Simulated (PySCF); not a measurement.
# What B97-2 and PBE0 cost for C9H18Ge

C9H18Ge (SMILES CC[CH](CC)[GeH]1[CH2]C=C[CH2]1) has 28 atoms, and is taken here as neutral and with spin multiplicity 1. An NMR calculation at the PBE0/pcSseg-1 level (284 basis functions) took 4.5 min in PySCF, on 1 thread of an Intel Xeon at 2.5 GHz.

Neighbour distances: Ge–C 1.98 Å, C–C 1.34 to 1.53 Å, Ge–H 1.55 Å, C–H 1.10 to 1.11 Å. NMR calculations, computed with PySCF 2.14.0 (with in-house routines). Settings: pcSseg-1 (284 functions); density fitting. Each run used 1 thread of an Intel Xeon at 2.5 GHz.

| Method | Mean C shielding (ppm) | Mean H shielding (ppm) | HOMO–LUMO gap (eV) | Wall time | Notes |
| --- | --- | --- | --- | --- | --- |
| B97-2 | 135.3 | 29.43 | 7.24 | 4.8 min |  |
| PBE0 | 135.5 | 29.32 | 7.54 | 4.5 min | also field gradients |

No ratio is drawn from the two times, since the runs differ in settings.

Times are wall-clock times, each measured once on a shared host, where other jobs can slow it. The results hold for the settings shown, and need not be converged.
